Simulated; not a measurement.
# C4H10AlN: results and run times by method

C4H10AlN has 16 atoms, and is taken here as neutral and with spin multiplicity 1. A run at the r²SCAN-D4/def2-SVP level (138 basis functions) finished in 1.5 s, on 2 threads of an Intel Xeon 6975P-C (Granite Rapids).

Neighbour distances include: Al–N 2.02 Å, Al–C 1.99 to 2.01 Å, C–N 1.53 Å, C–C 1.33 to 1.49 Å. Single points, run with an electronic-structure code. Hardware for each run: 2 threads of an Intel Xeon 6975P-C (Granite Rapids).

| Method | Basis | Energy (hartree) | HOMO–LUMO gap (eV) | Wall time | Notes |
| --- | --- | --- | --- | --- | --- |
| r²SCAN-D4 | def2-SVP (138 functions) | −455.20123 | 5.08 | 1.5 s | no search from other starts |
| HF | STO-3G (44 functions) | −448.16610 | – | 0.18 s |  |

No cost ratio is given, since the runs differ in settings.

The r²SCAN-D4/def2-SVP run was launched with `dft run input.yaml --threads 2 --pin off --max-ram 5220MiB --events-out events.jsonl --progress --plain --runs-dir runs`.

Times are wall-clock times, each measured once on a shared host, where other jobs can slow it. The times of the program are those of a development build of December 2026. Unless noted, its times include a search for a lower state from other starts. The results hold for the settings shown, and need not be converged.
